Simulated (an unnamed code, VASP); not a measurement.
# How long does r²SCAN take for Cu19Al?

The system is a slab of composition Cu19Al. A relaxation of the atoms at the r²SCAN+rVV10 level (20 atoms, 6×6×1 k mesh) took 2.0 min in the unnamed code, on 4 threads of an Intel Xeon 6975P-C (Granite Rapids).

Starting cell: 20 atoms, edges of 5.040, 5.040 and 20.230 Å, angles of 90°, 90° and 120°. Relaxation of the atoms, computed with the unnamed code. Settings: plane waves to 500 eV with PAW (an earlier set); a 6×6×1 k mesh; no spin polarisation. r²SCAN+rVV10 took 2.0 min on 4 threads of an Intel Xeon 6975P-C (Granite Rapids). Result: no gap.

Another structure of this composition, at the start: 20 atoms, edges of 4.975, 4.975 and 20.124 Å, angles of 90°, 90° and 120°. Relaxation of the atoms, run with VASP 6.6.1. Settings: plane waves to 520 eV with PAW (Al, Cu); a 9×9×1 k mesh; no spin polarisation; LDA, with 1 MPI rank on an AMD EPYC (Zen 5). Result: no gap.

The r²SCAN+rVV10 run was launched with `dft run input.yaml --threads 4 --pin off --max-ram 10240MiB --backend cpu --events-out ev --progress --plain --runs-dir out`.

Each time is the wall time of a single run on a host shared with other jobs, which makes it rough. The times of the unnamed code are those of a development build of December 2026. Results belong to these settings; their convergence is not shown here.
